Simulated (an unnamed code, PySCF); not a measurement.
The cost of calculations on Si3H6S3

Si3H6S3 has 12 atoms, and is taken here as neutral and with spin multiplicity 1. A run at the CCSD(T)/def2-SVP level (138 basis functions) finished in 6.0 s in the unnamed code, on one NVIDIA H100 GPU and 2 threads of an AMD EPYC 7R13 (Zen 3), building on an earlier run.

Neighbour distances: Si–S 2.17 Å, Si–H 1.50 Å. Single points, computed with the unnamed code. Settings: no search from other starts.

Method     Basis                      Energy (hartree)  Correlation energy (hartree)  HOMO–LUMO gap (eV)  Dipole (D)  Wall time  Hardware                                            Notes
PBE-D4     def2-TZVP (258 functions)  −2065.95840       –                             4.66                –           4.5 s      2 threads, AMD EPYC 7R13 (Zen 3)                    started from an earlier run
revPBE-D4  def2-TZVP (258 functions)  −2066.55083       –                             4.72                –           4.9 s      2 threads, AMD EPYC 7R13 (Zen 3)                    started from an earlier run
r²SCAN-D4  def2-TZVP (258 functions)  −2066.75561       –                             5.24                0.56        11 s       2 threads, AMD EPYC 7R13 (Zen 3)                    started from an earlier run; also forces
HF         6-31G (90 functions)       −2062.67064       –                             12.38               –           1.0 s      2 threads, AMD EPYC 7R13 (Zen 3)
B3LYP-D4   def2-TZVP (258 functions)  −2067.04581       –                             6.25                –           9.5 s      2 threads, AMD EPYC 7R13 (Zen 3)                    started from an earlier run
PBE0-D4    def2-TZVP (258 functions)  −2066.14368       –                             6.68                –           9.5 s      2 threads, AMD EPYC 7R13 (Zen 3)                    started from an earlier run
ωB97M-V    def2-TZVP (258 functions)  −2066.77534       –                             10.58               –           23 s       2 threads, AMD EPYC 7R13 (Zen 3)                    started from an earlier run
MP2        def2-TZVP (258 functions)  −2063.98588       −0.85529                      –                   –           8.5 s      2 threads, AMD EPYC 7R13 (Zen 3)                    30 frozen orbitals; started from an earlier run
RPA@PBE    def2-TZVP (258 functions)  −2064.54750       −1.51041                      –                   –           10 s       2 threads, AMD EPYC 7R13 (Zen 3)                    30 frozen orbitals; started from an earlier run
CCSD(T)    def2-SVP (138 functions)   −2063.17967       −0.77608                      –                   –           6.0 s      1 × NVIDIA H100 + 2 threads, AMD EPYC 7R13 (Zen 3)  30 frozen orbitals; started from an earlier run

No ratio to PBE-D4/def2-TZVP is drawn for the higher levels, because of different hardware or settings or a start from an earlier run.

Another geometry was used too. Neighbour distances: Si–S 2.15 Å, Si–H 1.44 to 1.45 Å. NMR calculations, computed with PySCF 2.14.0 (with in-house routines). Settings: pcSseg-1 (174 functions); density fitting. Each one ran with 1 thread of an Arm Neoverse V1.

Method  Mean H shielding (ppm)  HOMO–LUMO gap (eV)
PBE     25.73                   4.62
PBE0    26.07                   6.64

The CCSD(T)/def2-SVP run was launched with:
    dft run in.yaml --threads 2 --pin off --events-out ev --progress --plain --max-ram 32768MiB --backend cuda --devices 0, --max-vram 18GiB

Each time is the wall time of a single run on a host shared with other jobs, which makes it rough. Other jobs may have used the GPU too. The times of the unnamed code are those of a development build of December 2026. Results belong to these settings; their convergence is not shown here.
